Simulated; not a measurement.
Timings for HfSi3H9O3Cl: LDA, CCSD(T) and more

HfSi3H9O3Cl has 17 atoms, and is taken here as neutral and with spin multiplicity 1. A run at the CCSD(T)/def2-TZVPP level (443 basis functions) took 39 s, on one NVIDIA H100 GPU and 4 threads of an AMD EPYC 7R13 (Zen 3). Every run below took under a minute.

Neighbour distances include: Hf–Cl 2.36 Å, Hf–Si 3.57 Å, Hf–O 1.93 Å, Si–O 1.64 Å. Single points, computed with an electronic-structure code. Settings: core potential. Each one ran with one NVIDIA H100 GPU and 4 threads of an AMD EPYC 7R13 (Zen 3).

Method        Basis                       Energy (hartree)  Correlation energy (hartree)  HOMO–LUMO gap (eV)  Dipole (D)  Wall time  Notes
LDA           def2-TZVPP (443 functions)  −1601.58495       –                             5.84                –           4.4 s
BLYP-D4       def2-TZVPP (443 functions)  −1608.30386       –                             6.05                –           4.2 s
B97M-V        def2-TZVPP (443 functions)  −1607.95330       –                             6.50                –           6.5 s
r²SCAN-D4     def2-TZVPP (443 functions)  −1608.15921       –                             6.81                1.63        5.5 s      also forces
CAM-B3LYP-D4  def2-TZVPP (443 functions)  −1608.29482       –                             10.42               –           6.0 s
HSE06-D4      def2-TZVPP (443 functions)  −1607.53640       –                             7.45                –           2.8 s
PBE0-D4       def2-TZVPP (443 functions)  −1607.57671       –                             8.22                –           4.2 s
B2PLYP        def2-TZVPP (443 functions)  −1607.61926       –                             –                   –           4.6 s      23 frozen orbitals
MP2           def2-QZVPP (802 functions)  −1606.00904       −1.73509                      –                   –           7.5 s      23 frozen orbitals
RPA@PBE       def2-TZVPP (443 functions)  −1606.67554       −2.59010                      –                   –           4.2 s      23 frozen orbitals
CCSD(T)       def2-TZVPP (443 functions)  −1605.93375       −1.71306                      –                   –           39 s       23 frozen orbitals

No ratio to LDA/def2-TZVPP is drawn for the higher levels, because of different settings or a GPU on a shared host.

The CCSD(T)/def2-TZVPP run was launched with:
    dft run in.yaml --threads 4 --pin off --events-out ev --progress --plain --max-ram 46080MiB --backend cuda --devices 0, --max-vram 37GiB

Each time is the wall time of a single run on a host shared with other jobs, which makes it rough. Other jobs may have used the GPU too. The times of the program are those of a development build of December 2026. Unless noted, its times include a search for a lower state from other starts. The results hold for the settings shown, and need not be converged.
